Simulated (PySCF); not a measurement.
# C2H2NaO at 5 levels of theory: results, times and hardware

C2H2NaO has 6 atoms, and is taken here with a charge of +1 and with spin multiplicity 1. A run at the PBE0-D3(BJ)/def2-TZVP level (137 basis functions) finished in 2.8 s in PySCF, on 1 thread of an Arm Neoverse V1. Every run below took under a minute.

Neighbour distances: Na–C 2.52 Å, C–O 1.14 Å, C–C 1.34 Å, C–H 1.10 Å. Single points, computed with PySCF 2.14.0 (with in-house routines). Settings: def2-TZVP (137 functions); density fitting. Each one ran with 1 thread of an Arm Neoverse V1.
- PBE-D3(BJ): 5.8 s; energy −314.48241 hartree, HOMO–LUMO gap 4.58 eV
- TPSS-D3(BJ): 10 s; energy −314.81506 hartree, HOMO–LUMO gap 4.78 eV
- HF: 0.92 s; energy −313.47926 hartree, HOMO–LUMO gap 11.24 eV
- PBE0-D3(BJ): 2.8 s; energy −314.49606 hartree, HOMO–LUMO gap 6.75 eV
- ωB97X-D3(BJ): 4.3 s; energy −314.82716 hartree, HOMO–LUMO gap 10.49 eV

On like hardware and at like settings, ωB97X-D3(BJ) took about 0.73 times as long as PBE-D3(BJ). A ratio under one can come from fewer iterations or a quieter host. No ratio to PBE-D3(BJ) is drawn for TPSS-D3(BJ) or PBE0-D3(BJ), because of different settings or a very short run.

Times are wall-clock times, each measured once on a host shared with other jobs, which makes it rough. The results hold for the settings shown, and need not be converged.
